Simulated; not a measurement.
# CH5ClSn at 11 levels of theory: results, times and hardware

CH5ClSn has 8 atoms, and is taken here as neutral and with spin multiplicity 1. A run at the CCSD(T)/def2-TZVPP level (193 basis functions) finished in 80 s, on 4 threads of an Intel Xeon at 2.5 GHz.

Neighbour distances: Sn–C 1.96 Å, Sn–H 1.69 Å, Cl–H 1.33 Å, C–H 1.08 Å. No bond of normal length joins CH4Sn and HCl, which come within 1.95 Å. Single points, computed with an electronic-structure code. Settings: core potential. Each one ran with 4 threads of an Intel Xeon at 2.5 GHz.

| Method | Basis | Energy (hartree) | Correlation energy (hartree) | HOMO–LUMO gap (eV) | Wall time | Notes |
| --- | --- | --- | --- | --- | --- | --- |
| LDA | def2-TZVPP (193 functions) | −713.33325 | – | – | 2.4 s |  |
| PBE-D4 | def2-TZVPP (193 functions) | −715.31839 | – | – | 2.9 s |  |
| B97M-V | def2-TZVPP (193 functions) | −715.44719 | – | – | 9.0 s |  |
| r²SCAN-D4 | def2-TZVPP (193 functions) | −715.58717 | – | – | 4.8 s |  |
| B3LYP-D4 | def2-TZVPP (193 functions) | −715.66920 | – | – | 3.8 s |  |
| PBE0-D4 | def2-TZVPP (193 functions) | −715.36760 | – | 4.34 | 4.6 s |  |
| ωB97M-V | def2-TZVPP (193 functions) | −715.45148 | – | – | 11 s |  |
| PBE-QIDH | def2-TZVPP (193 functions) | −715.07640 | – | – | 8.0 s | 10 frozen orbitals |
| MP2 | def2-QZVPP (359 functions) | −714.54498 | −0.96808 | – | 29 s | 10 frozen orbitals |
| RPA@PBE | def2-TZVPP (193 functions) | −714.65999 | −1.14298 | – | 11 s | 10 frozen orbitals |
| CCSD(T) | def2-TZVPP (193 functions) | −714.34547 | −0.78538 | – | 80 s | 10 frozen orbitals |

At the same numerical settings on the same kind of machine, PBE-QIDH/def2-TZVPP took about 2.8 times as long as PBE-D4/def2-TZVPP, RPA@PBE/def2-TZVPP about 3.6 times and CCSD(T)/def2-TZVPP about 28 times. No ratio to PBE-D4/def2-TZVPP is drawn for MP2/def2-QZVPP, since the runs differ in settings.

The CCSD(T)/def2-TZVPP run was launched with `dft run in.yaml --threads 4 --pin off --events-out ev --progress --plain --max-ram 9574MiB`.

Times are wall-clock times, each measured once on a host shared with other jobs, which makes it rough. The program was a development build of December 2026, and later builds may differ in speed. Unless noted, its times include a search for a lower state from other starts. Results belong to these settings; their convergence is not shown here.
